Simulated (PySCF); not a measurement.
# The cost of calculations on C3H7GeN

C3H7GeN (SMILES C1=[CH][GeH2][NH]C1) has 12 atoms, and is taken here as neutral and with spin multiplicity 1. An NMR calculation at the B3LYP/pcSseg-1 level (144 basis functions) finished in 14 s in PySCF, on 1 thread of an Arm Neoverse V1. Every run below took under a minute.

Neighbour distances include: Ge–N 1.84 Å, Ge–C 1.93 Å, C–N 1.44 Å, C–C 1.34 to 1.50 Å. NMR calculations, run with PySCF 2.14.0 (with in-house routines). Settings: pcSseg-1 (144 functions); density fitting. Hardware for each run: 1 thread of an Arm Neoverse V1.

| Method | Mean C shielding (ppm) | Mean H shielding (ppm) | HOMO–LUMO gap (eV) | Wall time |
| --- | --- | --- | --- | --- |
| LDA | 61.8 | 25.92 | 3.93 | 18 s |
| PBE | 65.9 | 26.45 | 4.03 | 21 s |
| B3LYP | 64.0 | 26.83 | 5.95 | 14 s |
| PBE0 | 69.9 | 26.69 | 6.39 | 18 s |
| mPW1PW91 | 69.0 | 26.76 | 6.42 | 16 s |

No ratio to PBE is drawn for B3LYP, PBE0 or mPW1PW91, because of possibly different loads on the hosts.

Each time is the wall time of a single run on a shared host, where other jobs can slow it. Results belong to these settings; their convergence is not shown here.
